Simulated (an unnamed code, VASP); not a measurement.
# What PBE and HSE06 cost for CsPbI2Br

The system is a crystal of composition CsPbI2Br. A run at the HSE06 level (5 atoms, 2×2×4 k mesh) finished in 7.5 min in VASP, on one NVIDIA H100 GPU and 1 MPI rank on an AMD EPYC 7R13 (Zen 3).

Cell: 5 atoms, space group P4/mmm, edges of 6.375, 6.375 and 5.962 Å, angles of 90°, 48.47 Å³ per atom. Single points with forces and stress, run with VASP 6.6.1. Settings: no spin polarisation.
- PBE (plane waves to 520 eV with PAW (Br, Cs_sv, I, Pb_d); 3×3×3 mesh): 26 s with 1 MPI rank on an Intel Xeon 6975P-C (Granite Rapids); gap 3.66 eV, pressure 0.0 GPa
- r²SCAN (plane waves to 550 eV with PAW (Br, Cs_sv, I, Pb_d); 4×4×4 mesh): 8.4 min with 1 MPI rank on an Intel Xeon; gap 1.79 eV, pressure −0.2 GPa
- HSE06 (plane waves to 520 eV with PAW (Br, Cs_sv, I, Pb_d); 2×2×4 mesh; PRECFOCK = Fast; also fields on a grid): 7.5 min on one NVIDIA H100 GPU and 1 MPI rank on an AMD EPYC 7R13 (Zen 3); gap 2.06 eV, pressure 0.6 GPa

No ratio to PBE is drawn for r²SCAN or HSE06, since the runs differ in hardware and settings. The times of r²SCAN and HSE06 include a first step with PBE, which took 2.3 min and 31 s.

Starting cell: 5 atoms, space group P4/mmm, edges of 6.426, 6.426 and 5.988 Å, angles of 90°, 49.45 Å³ per atom. Relaxations of cell and atoms, computed with the unnamed code. Settings: a 4×4×4 k mesh; no spin polarisation. Each one ran with 4 threads of an Arm Neoverse V1.
- LDA (plane waves to 420 eV with PAW): relaxed volume 43.91 Å³/atom, gap 1.01 eV
- r²SCAN (plane waves to 500 eV with PAW): relaxed volume 48.00 Å³/atom, gap 1.75 eV

Each step of the HSE06 run was launched with `mpirun -np 1 vasp_std > vasp.out`.

Each time is the wall time of a single run on a host shared with other jobs, which makes it rough. Other jobs may have used the GPU too. Gaps are read on the k mesh, which can miss the band edges. The results hold for the settings shown, and need not be converged.
